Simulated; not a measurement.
What PBE and CCSD(T) cost for CH3GaO

CH3GaO has 6 atoms, and is taken here as neutral and with spin multiplicity 1. A run at the CCSD(T)/def2-TZVPP level (152 basis functions) needed 15 s, on 4 threads of an Arm Neoverse V1. Every run below took under a minute.

Neighbour distances include: Ga–O 1.85 Å, Ga–C 1.91 Å, C–O 1.42 Å, Ga–H 1.53 Å. The geometry need not be a minimum. Single points, computed with an electronic-structure code. Hardware for each run: 4 threads of an Arm Neoverse V1.

Method     Basis                       Energy (hartree)  Correlation energy (hartree)  HOMO–LUMO gap (eV)  Wall time  Notes
LDA        def2-TZVPP (152 functions)  −2036.04305       –                             –                   0.55 s
PBE-D4     def2-TZVPP (152 functions)  −2039.55974       –                             –                   0.90 s
B97M-V     def2-TZVPP (152 functions)  −2039.58470       –                             –                   4.0 s
r²SCAN-D4  def2-TZVPP (152 functions)  −2039.90647       –                             –                   2.0 s
B3LYP-D4   def2-TZVPP (152 functions)  −2040.03397       –                             –                   1.1 s
PBE0-D4    def2-TZVPP (152 functions)  −2039.59458       –                             5.00                1.1 s
ωB97M-V    def2-TZVPP (152 functions)  −2039.82525       –                             –                   3.8 s
B2PLYP     def2-TZVPP (152 functions)  −2039.52576       –                             –                   2.0 s      11 frozen orbitals
MP2        def2-QZVPP (293 functions)  −2038.66040       −0.91725                      –                   6.5 s      11 frozen orbitals
RPA@PBE    def2-TZVPP (152 functions)  −2038.63954       −0.99983                      –                   2.4 s      11 frozen orbitals
CCSD(T)    def2-TZVPP (152 functions)  −2038.37150       −0.67458                      –                   15 s       11 frozen orbitals

On like hardware and at like settings, B2PLYP/def2-TZVPP took about 0.49 times as long as B97M-V/def2-TZVPP, RPA@PBE/def2-TZVPP about 0.59 times and CCSD(T)/def2-TZVPP about 3.7 times. A ratio under one can come from fewer iterations or a quieter host. No ratio to B97M-V/def2-TZVPP is drawn for MP2/def2-QZVPP, since the runs differ in settings.

The CCSD(T)/def2-TZVPP run was launched with:
    dft run in.yaml --threads 4 --pin off --events-out ev --progress --plain --max-ram 9574MiB

Times are wall-clock times, each measured once on a shared host, where other jobs can slow it. The times of the program are those of a development build of December 2026. Unless noted, its times include a search for a lower state from other starts. The results hold for the settings shown, and need not be converged.
